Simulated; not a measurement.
Timings for C5H10O2: r²SCAN, CCSD(T) and more

C5H10O2 (SMILES COC1(C)CCO1) has 17 atoms, and is taken here as neutral and with spin multiplicity 1. A run at the CCSD(T)/def2-SVP level (148 basis functions) finished in 32 s, on 2 threads of an Intel Xeon Gold 6455B (Sapphire Rapids). Every run below took under a minute.

Neighbour distances: C–O 1.39 to 1.45 Å, C–C 1.51 to 1.55 Å, C–H 1.10 to 1.11 Å. Single points, computed with an electronic-structure code. Each run used 2 threads of an Intel Xeon Gold 6455B (Sapphire Rapids).

Method   Basis                       Energy (hartree)  Correlation energy (hartree)  Wall time  Notes
MP2      def2-TZVPP (357 functions)  −346.30494        −1.32598                      11 s       7 frozen orbitals
CCSD(T)  def2-SVP (148 functions)    −345.75204        −1.16862                      32 s       7 frozen orbitals

No ratio is drawn from the two times, since the runs differ in settings.

Another geometry was used too. Neighbour distances: C–O 1.39 to 1.44 Å, C–C 1.52 to 1.55 Å, C–H 1.09 Å. Single point, run with an electronic-structure code. Settings: def2-SVP (148 functions); no search from other starts. r²SCAN-D4 took 1.4 s on 2 threads of an Intel Xeon Gold 6455B (Sapphire Rapids). Result: energy −346.50319 hartree, HOMO–LUMO gap 7.58 eV.

The CCSD(T)/def2-SVP run was launched with:
    dft run input.yaml --threads 2 --pin off --max-ram 5220MiB --events-out events.jsonl --progress --plain --runs-dir runs

Each time is the wall time of a single run on a shared host, where other jobs can slow it. The program was a development build of December 2026, and later builds may differ in speed. Unless noted, its times include a search for a lower state from other starts. Results belong to these settings; their convergence is not shown here.
